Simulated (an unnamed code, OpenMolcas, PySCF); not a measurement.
# What PBE and CCSD(T) cost for C3H4

C3H4 has 7 atoms, and is taken here with a charge of +1 and with spin multiplicity 2. A run at the CCSD(T)/def2-TZVPP level (149 basis functions) took 26 s in the unnamed code, on 4 threads of an Arm Neoverse V1.

Neighbour distances: C–C 1.30 Å, C–H 1.08 Å. Single points, computed with the unnamed code. Settings: unrestricted.

| Method | Basis | Energy (hartree) | Correlation energy (hartree) | Wall time | Hardware | Notes |
| --- | --- | --- | --- | --- | --- | --- |
| PBE-D4 | def2-TZVPP (149 functions) | −116.17439 | – | 2.8 s | 4 threads, Arm Neoverse V1 |  |
| r²SCAN-D4 | def2-TZVPP (149 functions) | −116.25956 | – | 9.0 s | 4 threads, Arm Neoverse V1 |  |
| HF | def2-TZVP (117 functions) | −115.58767 | – | 6.3 s | 1 thread, AMD EPYC 9B45 (Zen 5) |  |
| B3LYP-D4 | def2-TZVPP (149 functions) | −116.34325 | – | 3.3 s | 4 threads, Arm Neoverse V1 |  |
| PBE0-D4 | def2-TZVPP (149 functions) | −116.18377 | – | 3.6 s | 4 threads, Arm Neoverse V1 |  |
| ωB97M-V | def2-TZVPP (149 functions) | −116.26973 | – | 12 s | 4 threads, Arm Neoverse V1 |  |
| B2PLYP | def2-TZVPP (149 functions) | −116.21934 | – | 4.1 s | 4 threads, Arm Neoverse V1 | 3 frozen orbitals |
| MP2 | def2-QZVPP (291 functions) | −116.03403 | −0.43981 | 18 s | 4 threads, Arm Neoverse V1 | 3 frozen orbitals |
| CCSD(T) | def2-TZVPP (149 functions) | −116.05912 | −0.47003 | 26 s | 4 threads, Arm Neoverse V1 | 3 frozen orbitals |

No ratio to PBE-D4/def2-TZVPP is drawn for the higher levels, because of different settings or searches for a lower state.

Neighbour distances at the start: C–C 1.33 Å, C–H 1.11 Å. Geometry optimisations, computed with the unnamed code. Settings: unrestricted.

| Method | Basis | Energy (hartree) | Wall time | Hardware | Notes |
| --- | --- | --- | --- | --- | --- |
| PBE-D4 | def2-SVP (62 functions) | −116.06679 | 9.4 s | 2 threads, Intel Xeon Platinum 8375C (Ice Lake) |  |
| r²SCAN-D4 | def2-TZVPP (149 functions) | −116.28168 | 55 s | 4 threads, Arm Neoverse N1 |  |
| B3LYP-D4 | def2-TZVPP (149 functions) | −116.36424 | 29 s | 4 threads, Arm Neoverse N1 |  |
| B2PLYP | def2-TZVPP (149 functions) | −116.24052 | 68 s | 4 threads, Intel Xeon Platinum 8488C (Sapphire Rapids) | 3 frozen orbitals |

No ratio to PBE-D4/def2-SVP is drawn for r²SCAN-D4/def2-TZVPP, B3LYP-D4/def2-TZVPP or B2PLYP/def2-TZVPP, since the runs differ in hardware and settings.

Neighbour distances: C–C 1.30 Å, C–H 1.08 Å. Single points, run with PySCF 2.14.0. Settings: def2-TZVP (117 functions); unrestricted.

| Method | Energy (hartree) | Hardware | Notes |
| --- | --- | --- | --- |
| PBE | −116.17058 | 1 thread, Arm Neoverse V2 |  |
| r²SCAN | −116.25740 | 1 thread, Arm Neoverse V2 |  |
| PBE0 | −116.18049 | 1 thread, Arm Neoverse V2 |  |
| B2PLYP | −116.21483 | 1 thread, Arm Neoverse V1 | 3 frozen orbitals |

The geometry is the same as just above. Single points, run with OpenMolcas 26.06. Settings: def2-TZVP (117 functions); unrestricted. Each run used 1 thread of an Arm Neoverse V1.

| Method | Energy (hartree) |
| --- | --- |
| PBE | −116.17058 |
| r²SCAN | −116.25739 |
| HF | −115.58767 |
| B3LYP | −116.33782 |

The CCSD(T)/def2-TZVPP run was launched with `dft run in.yaml --threads 4 --pin off --events-out ev --progress --plain --max-ram 10444MiB`.

Times are wall-clock times, each measured once on a host shared with other jobs, which makes it rough. The times of the unnamed code are those of a development build of December 2026. Unless noted, its times include a search for a lower state from other starts. The results hold for the settings shown, and need not be converged.
